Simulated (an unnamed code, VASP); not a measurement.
BaWN3: PBEsol and r²SCAN

The system is a crystal of composition BaWN3. A relaxation of cell and atoms at the r²SCAN+rVV10 level (10 atoms, 6×6×4 k mesh) finished in 3.1 min in the unnamed code, on 4 threads of an Arm Neoverse V1.

Starting cell: 10 atoms, space group C2/m, edges of 7.187, 7.187 and 6.424 Å, angles of 105°, 105° and 31.2°, 16.57 Å³ per atom. Relaxation of cell and atoms, run with the unnamed code. Settings: plane waves to 500 eV with PAW; a 6×6×4 k mesh; no spin polarisation. r²SCAN+rVV10 took 3.1 min on 4 threads of an Arm Neoverse V1. Result: relaxed volume 16.71 Å³/atom, gap 1.44 eV.

The cell is the same as at the start above. Single point with forces and stress, computed with VASP 6.6.1. Settings: plane waves to 600 eV with PAW (Ba_sv, N, W_sv); a 6×6×4 k mesh; no spin polarisation; PBEsol. Result: gap 1.12 eV, pressure 1.6 GPa, largest force 0.129 eV/Å.

The r²SCAN+rVV10 run was launched with:
    dft run input.yaml --threads 4 --pin off --max-ram 4608MiB --backend cpu --events-out ev --progress --plain --runs-dir out

Times are wall-clock times, each measured once on a host shared with other jobs, which makes it rough. The unnamed code was a development build of December 2026, and later builds may differ in speed. Gaps are read on the k mesh, which can miss the band edges. Results belong to these settings; their convergence is not shown here.
